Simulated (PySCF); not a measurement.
# Timings for CeB3H12: BLYP, TPSSh and more

CeB3H12 has 16 atoms, and is taken here as neutral and with spin multiplicity 1. A run at the TPSSh level (135 basis functions) finished in 12 s in PySCF, on 4 threads of an Arm Neoverse V1, building on an earlier run. Every run below took under a minute.

Neighbour distances: Ce–B 2.57 Å, Ce–H 2.37 to 2.40 Å, B–H 1.21 to 1.26 Å. Single points with forces, run with PySCF 2.14.0. Settings: Ce lcecp-1-SVP with ECP47, B def2-SVP, H def2-SVP (135 functions); density fitting; one f electron in the core, outside the multiplicity; started from an earlier run. Each run used 4 threads of an Arm Neoverse V1.
- BLYP: 6.8 s; energy −113.84725 hartree, HOMO–LUMO gap 4.28 eV
- revPBE: 6.9 s; energy −113.99307 hartree, HOMO–LUMO gap 4.48 eV
- M06-L: 12 s; energy −114.00488 hartree, HOMO–LUMO gap 5.29 eV
- TPSSh: 12 s; energy −114.04681 hartree, HOMO–LUMO gap 5.65 eV

No ratio to BLYP is drawn for M06-L or TPSSh, because of a start from an earlier run.

The TPSSh run was launched with `OMP_NUM_THREADS=4 python run.py`.

Times are wall-clock times, each measured once on a host shared with other jobs, which makes it rough. Results belong to these settings; their convergence is not shown here.
